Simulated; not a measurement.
# C4H9ClMg at 2 levels of theory: results, times and hardware

C4H9ClMg has 15 atoms, and is taken here as neutral and with spin multiplicity 1. A run at the r²SCAN-D4/def2-SVP level (137 basis functions) finished in 3.6 s, on 2 threads of an Arm Neoverse V1. Every run below took under ten seconds.

Neighbour distances: Mg–Cl 2.19 Å, Mg–C 2.11 Å, C–C 1.32 to 1.52 Å, C–H 1.08 to 1.09 Å. No bond of normal length joins C2H5ClMg and C2H4, which come within 2.92 Å. Single points, computed with an electronic-structure code. Each one ran with 2 threads of an Arm Neoverse V1.
- r²SCAN-D4 (def2-SVP, 137 functions; no search from other starts): 3.6 s; energy −817.65757 hartree
- HF (STO-3G, 47 functions): 0.26 s; energy −806.60455 hartree

No cost ratio is given, since the runs differ in settings.

The r²SCAN-D4/def2-SVP run was launched with `dft run input.yaml --threads 2 --pin off --max-ram 4350MiB --events-out events.jsonl --progress --plain --runs-dir runs`.

Each time is the wall time of a single run on a shared host, where other jobs can slow it. The times of the program are those of a development build of December 2026. Unless noted, its times include a search for a lower state from other starts. Results belong to these settings; their convergence is not shown here.
